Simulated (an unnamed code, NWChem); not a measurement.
The cost of calculations on SiBrF3

SiBrF3 has 5 atoms, and is taken here as neutral and with spin multiplicity 1. A run at the CCSD(T)/def2-TZVPP level (183 basis functions) needed 11 s in the unnamed code, on 8 threads of an Arm Neoverse V2.

Neighbour distances: Si–Br 2.16 Å, Si–F 1.57 Å. The geometry need not be a minimum. Single points, computed with the unnamed code. Hardware for each run: 8 threads of an Arm Neoverse V2.

Method     Basis                       Energy (hartree)  Correlation energy (hartree)  HOMO–LUMO gap (eV)  Wall time  Notes
LDA        def2-TZVPP (183 functions)  −3156.98361       –                             –                   0.40 s
PBE-D4     def2-TZVPP (183 functions)  −3162.76782       –                             –                   0.55 s
B97M-V     def2-TZVPP (183 functions)  −3162.94158       –                             –                   2.4 s
r²SCAN-D4  def2-TZVPP (183 functions)  −3163.42879       –                             –                   1.5 s
B3LYP-D4   def2-TZVPP (183 functions)  −3163.63584       –                             –                   1.0 s
PBE0-D4    def2-TZVPP (183 functions)  −3162.88398       –                             9.57                1.0 s
ωB97M-V    def2-TZVPP (183 functions)  −3163.36216       –                             –                   2.9 s
B2PLYP     def2-TZVPP (183 functions)  −3162.93444       –                             –                   1.6 s      17 frozen orbitals
MP2        def2-QZVPP (330 functions)  −3161.68825       −1.52879                      –                   4.5 s      17 frozen orbitals
RPA@PBE    def2-TZVPP (183 functions)  −3161.68525       −1.66855                      –                   1.4 s      17 frozen orbitals
CCSD(T)    def2-TZVPP (183 functions)  −3161.25175       −1.16630                      –                   11 s       17 frozen orbitals

At the same numerical settings on the same kind of machine, B2PLYP/def2-TZVPP took about 0.70 times as long as B97M-V/def2-TZVPP, RPA@PBE/def2-TZVPP about 0.60 times and CCSD(T)/def2-TZVPP about 4.5 times. A ratio under one can come from fewer iterations or a quieter host. No ratio to B97M-V/def2-TZVPP is drawn for MP2/def2-QZVPP, since the runs differ in settings.

Neighbour distances: Si–Br 2.16 Å, Si–F 1.57 Å. Single points with forces, computed with NWChem 7.3.0. Hardware for each run: 1 thread of an Intel Xeon Platinum 8488C (Sapphire Rapids).

Method  Basis                    Energy (hartree)  HOMO–LUMO gap (eV)  Dipole (D)  Notes
TPSS    def2-SVP (92 functions)  −3162.70850       7.63                0.58
B3LYP   6-31G* (99 functions)    −3163.13205       8.91                0.50        Cartesian functions

The CCSD(T)/def2-TZVPP run was launched with:
    dft run in.yaml --threads 8 --pin off --events-out ev --progress --plain --max-ram 19148MiB

Each time is the wall time of a single run on a shared host, where other jobs can slow it. The unnamed code was a development build of December 2026, and later builds may differ in speed. Unless noted, its times include a search for a lower state from other starts. Results belong to these settings; their convergence is not shown here.
